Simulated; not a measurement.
# Si2H3SeCl: results and run times by method

Si2H3SeCl (SMILES [SiH2][Se+]=[SiH]Cl) has 7 atoms, and is taken here with a charge of +1 and with spin multiplicity 2. A run at the r²SCAN-D4/def2-SVP level (101 basis functions) needed 2.4 s, on 2 threads of an Intel Xeon 6975P-C (Granite Rapids). Every run below took under ten seconds.

Neighbour distances: Si–Se 2.16 to 2.44 Å, Si–Cl 1.95 Å, Si–H 1.45 to 1.47 Å. Single points, computed with an electronic-structure code. Settings: unrestricted. Hardware for each run: 2 threads of an Intel Xeon 6975P-C (Granite Rapids).
- r²SCAN-D4 (def2-SVP, 101 functions; no search from other starts): 2.4 s; energy −3441.57693 hartree
- HF (STO-3G, 48 functions): 0.40 s; energy −3400.93611 hartree

No cost ratio is given, since the runs differ in settings.

The r²SCAN-D4/def2-SVP run was launched with `dft run input.yaml --threads 2 --pin off --max-ram 4350MiB --events-out events.jsonl --progress --plain --runs-dir runs`.

Times are wall-clock times, each measured once on a shared host, where other jobs can slow it. The times of the program are those of a development build of December 2026. Unless noted, its times include a search for a lower state from other starts. Results belong to these settings; their convergence is not shown here.
